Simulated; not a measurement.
The cost of calculations on C3H6FIn

C3H6FIn has 11 atoms, and is taken here as neutral and with spin multiplicity 1. A run at the r²SCAN-D4/def2-SVP level (112 basis functions) took 6.6 s, on 2 threads of an AMD EPYC (Zen 3). Every run below took under ten seconds.

Neighbour distances include: In–F 2.40 Å, In–C 2.37 Å, C–F 1.57 Å, C–C 1.51 Å. Single points, computed with an electronic-structure code. Hardware for each run: 2 threads of an AMD EPYC (Zen 3).

Method     Basis                     Energy (hartree)  Wall time  Notes
r²SCAN-D4  def2-SVP (112 functions)  −407.67705        6.6 s      no search from other starts; core potential
HF         STO-3G (53 functions)     −5896.56172       3.0 s

No ratio is drawn from the two times, since the runs differ in settings.

The r²SCAN-D4/def2-SVP run was launched with:
    dft run input.yaml --threads 2 --pin off --max-ram 4350MiB --events-out events.jsonl --progress --plain --runs-dir runs

Times are wall-clock times, each measured once on a host shared with other jobs, which makes it rough. The program was a development build of December 2026, and later builds may differ in speed. Unless noted, its times include a search for a lower state from other starts. The results hold for the settings shown, and need not be converged.
